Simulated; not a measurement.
The cost of calculations on Ga16AlO24

The system is a supercell of composition Ga16AlO24 with a charge of +3 per cell. A run at the HSE06 level (41 atoms, 1×1×1 shifted k mesh) took 45 s, on 8 threads of an Intel Xeon Platinum 8488C (Sapphire Rapids), building on an earlier run.

Cell: 41 atoms, edges of 5.399, 10.798 and 10.798 Å, angles of 55.9°, 9.82 Å³ per atom. Single points with forces, computed with an electronic-structure code. Settings: a 1×1×1 shifted k mesh; no spin polarisation. Each run used 8 threads of an Intel Xeon Platinum 8488C (Sapphire Rapids).

Method  Basis                         Gap (eV)  Largest force (eV/Å)  Wall time  Notes
PBE     PAW (an earlier set), 550 eV  3.51      0.011                 6.7 s
r²SCAN  PAW (an earlier set), 500 eV  4.13      0.166                 8.2 s
HSE06   PAW (an earlier set), 420 eV  5.28      0.227                 45 s       started from an earlier run; also populations and analysis of states

No ratio to PBE is drawn for r²SCAN or HSE06, since the runs differ in settings. At one k point in this cell, the results of HSE06 may be off.

The HSE06 run was launched with:
    dft run input.yaml --threads 8 --pin off --max-ram 18841MiB --backend cpu --events-out ev --progress --plain --runs-dir out

Times are wall-clock times, each measured once on a host shared with other jobs, which makes it rough. The times of the program are those of a development build of December 2026. Gaps lie between the cell's highest filled and lowest empty level on the k mesh. The 1×1×1 mesh is coarse, and a denser one would cost more. Results belong to these settings; their convergence is not shown here.
